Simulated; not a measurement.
# The cost of calculations on CH6N2O2W

CH6N2O2W has 12 atoms, and is taken here with a charge of +1 and with spin multiplicity 2. A run at the CCSD(T)/def2-TZVPP level (295 basis functions) took 63 s, on one NVIDIA H100 GPU and 2 threads of an AMD EPYC 7R13 (Zen 3). Every run below took under five minutes.

Neighbour distances include: W–O 1.88 to 1.91 Å, W–N 1.75 Å, C–O 1.40 Å, O–H 0.96 Å. Single points, run with an electronic-structure code. Settings: unrestricted; core potential. Hardware for each run: one NVIDIA H100 GPU and 2 threads of an AMD EPYC 7R13 (Zen 3).

| Method | Basis | Energy (hartree) | Correlation energy (hartree) | Wall time | Notes |
| --- | --- | --- | --- | --- | --- |
| PBE-D4 | def2-TZVPP (295 functions) | −368.43022 | – | 8.5 s |  |
| r²SCAN-D4 | def2-TZVPP (295 functions) | −368.59274 | – | 11 s |  |
| B3LYP-D4 | def2-TZVPP (295 functions) | −368.73661 | – | 6.0 s |  |
| PBE0-D4 | def2-TZVPP (295 functions) | −368.34928 | – | 12 s |  |
| ωB97M-V | def2-TZVPP (295 functions) | −368.47673 | – | 18 s |  |
| B2PLYP | def2-TZVPP (295 functions) | −368.36220 | – | 9.5 s | 5 frozen orbitals |
| MP2 | def2-QZVPP (546 functions) | −367.93629 | −1.62318 | 45 s | 5 frozen orbitals |
| CCSD(T) | def2-TZVPP (295 functions) | −367.88129 | −1.58331 | 63 s | 5 frozen orbitals |

No ratio to PBE-D4/def2-TZVPP is drawn for the higher levels, because of different settings or searches for a lower state. ⟨S²⟩ of the unrestricted determinant reaches 1.17, against 0.75 for a pure spin state. The T1 diagnostic reaches 0.047, so coupled cluster is less dependable here than usual.

The CCSD(T)/def2-TZVPP run was launched with `dft run in.yaml --threads 2 --pin off --events-out ev --progress --plain --max-ram 22528MiB --backend cuda --devices 0, --max-vram 18GiB`.

Each time is the wall time of a single run on a host shared with other jobs, which makes it rough. Other jobs may have used the GPU too. The program was a development build of December 2026, and later builds may differ in speed. Unless noted, its times include a search for a lower state from other starts. The results hold for the settings shown, and need not be converged.
